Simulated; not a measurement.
# Si2H2OClF at 4 levels of theory: results, times and hardware

Si2H2OClF (SMILES F[SiH](Cl)[O+]=[SiH]) has 7 atoms, and is taken here with a charge of +1 and with spin multiplicity 2. A run at the CCSD(T)/def2-SVP level (92 basis functions) took 14 s, on 2 threads of an Intel Xeon Platinum 8259CL (Cascade Lake). Every run below took under a minute.

Neighbour distances: Si–Cl 2.01 Å, Si–F 1.60 Å, Si–O 1.58 to 1.74 Å, Si–H 1.46 to 1.52 Å. Single points, computed with an electronic-structure code. Settings: unrestricted. Each one ran with 2 threads of an Intel Xeon Platinum 8259CL (Cascade Lake).
- PBE0 (def2-TZVPD, 230 functions; also forces): 14 s; energy −1214.83960 hartree
- MP2 (def2-TZVPP, 216 functions; 17 frozen orbitals): 7.5 s; energy −1213.69087 hartree, correlation energy −0.85244 hartree
- CCSD(T) (def2-SVP, 92 functions; 17 frozen orbitals): 14 s; energy −1212.93141 hartree, correlation energy −0.69779 hartree

No ratio to PBE0/def2-TZVPD is drawn for MP2/def2-TZVPP or CCSD(T)/def2-SVP, since the runs differ in settings.

Another geometry was used too. Neighbour distances: Si–Cl 1.94 Å, Si–F 1.59 Å, Si–O 1.55 to 1.75 Å, Si–H 1.44 to 1.46 Å. Single point, computed with an electronic-structure code. Settings: def2-SVP (92 functions); unrestricted; no search from other starts. r²SCAN-D4 took 2.4 s on 2 threads of an Intel Xeon Platinum 8259CL (Cascade Lake). Result: energy −1214.65178 hartree.

The CCSD(T)/def2-SVP run was launched with `dft run input.yaml --threads 2 --pin off --max-ram 4350MiB --events-out events.jsonl --progress --plain --runs-dir runs`.

Times are wall-clock times, each measured once on a host shared with other jobs, which makes it rough. The program was a development build of December 2026, and later builds may differ in speed. Unless noted, its times include a search for a lower state from other starts. Results belong to these settings; their convergence is not shown here.
